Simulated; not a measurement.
# Timings for C3HBeZn: HF and r²SCAN

C3HBeZn has 6 atoms, and is taken here as neutral and with spin multiplicity 2. A run at the r²SCAN-D4/def2-SVP level (87 basis functions) finished in 3.3 s, on 2 threads of an Intel Xeon Platinum 8375C (Ice Lake).

Neighbour distances include: Zn–C 2.18 Å, Be–Zn 2.27 Å, C–C 1.29 Å, Be–C 1.70 Å. Single points, run with an electronic-structure code. Settings: unrestricted. Hardware for each run: 2 threads of an Intel Xeon Platinum 8375C (Ice Lake).
- r²SCAN-D4 (def2-SVP, 87 functions; no search from other starts): 3.3 s; energy −1908.36591 hartree
- HF (STO-3G, 39 functions): 14 s; energy −1884.47664 hartree

No ratio is drawn from the two times, since the runs differ in settings. ⟨S²⟩ of the unrestricted determinant reaches 3.58, against 0.75 for a pure spin state.

The r²SCAN-D4/def2-SVP run was launched with `dft run input.yaml --threads 2 --pin off --max-ram 4350MiB --events-out events.jsonl --progress --plain --runs-dir runs`.

Times are wall-clock times, each measured once on a shared host, where other jobs can slow it. The program was a development build of December 2026, and later builds may differ in speed. Unless noted, its times include a search for a lower state from other starts. Results belong to these settings; their convergence is not shown here.
